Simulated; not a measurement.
WN2H4O2 at 11 levels of theory: results, times and hardware

WN2H4O2 (SMILES [NH2][W]([NH2])(=[O])=[O]) has 9 atoms, and is taken here as neutral and with spin multiplicity 1. A run at the CCSD(T)/def2-TZVPP level (236 basis functions) finished in 59 s, on 4 threads of an Intel Xeon 6975P-C (Granite Rapids). Every run below took under a minute.

Neighbour distances: W–O 1.71 Å, W–N 1.95 Å, N–H 1.01 Å. Single points, run with an electronic-structure code. Settings: core potential. Each run used 4 threads of an Intel Xeon 6975P-C (Granite Rapids).

Method      Basis                       Energy (hartree)  Correlation energy (hartree)  HOMO–LUMO gap (eV)  Dipole (D)  Wall time  Notes
LDA         def2-TZVPP (236 functions)  −327.70842        –                             4.37                –           0.70 s
BLYP-D4     def2-TZVPP (236 functions)  −329.73817        –                             4.36                –           1.1 s
B97M-V      def2-TZVPP (236 functions)  −329.70196        –                             4.98                –           3.7 s
r²SCAN-D4   def2-TZVPP (236 functions)  −329.68404        –                             4.84                4.34        2.1 s      also forces
HSE06-D4    def2-TZVPP (236 functions)  −329.45608        –                             5.87                –           1.5 s
PBE0-D4     def2-TZVPP (236 functions)  −329.46884        –                             6.66                –           1.4 s
r²SCAN0-D4  def2-TZVPP (236 functions)  −329.56010        –                             6.98                –           2.1 s
B2PLYP      def2-TZVPP (236 functions)  −329.48091        –                             –                   –           2.8 s      4 frozen orbitals
MP2         def2-QZVPP (429 functions)  −329.16642        −1.55410                      –                   –           9.0 s      4 frozen orbitals
RPA@PBE     def2-TZVPP (236 functions)  −329.56834        −2.05448                      –                   –           3.3 s      4 frozen orbitals
CCSD(T)     def2-TZVPP (236 functions)  −329.04657        −1.44745                      –                   –           59 s       4 frozen orbitals

At the same numerical settings on the same kind of machine, B2PLYP/def2-TZVPP took about 2.4 times as long as BLYP-D4/def2-TZVPP, RPA@PBE/def2-TZVPP about 2.9 times and CCSD(T)/def2-TZVPP about 51 times. No ratio to BLYP-D4/def2-TZVPP is drawn for r²SCAN-D4/def2-TZVPP or MP2/def2-QZVPP, since the runs differ in settings.

The CCSD(T)/def2-TZVPP run was launched with:
    dft run in.yaml --threads 4 --pin off --events-out ev --progress --plain --max-ram 10444MiB

Times are wall-clock times, each measured once on a shared host, where other jobs can slow it. The program was a development build of December 2026, and later builds may differ in speed. Unless noted, its times include a search for a lower state from other starts. Results belong to these settings; their convergence is not shown here.
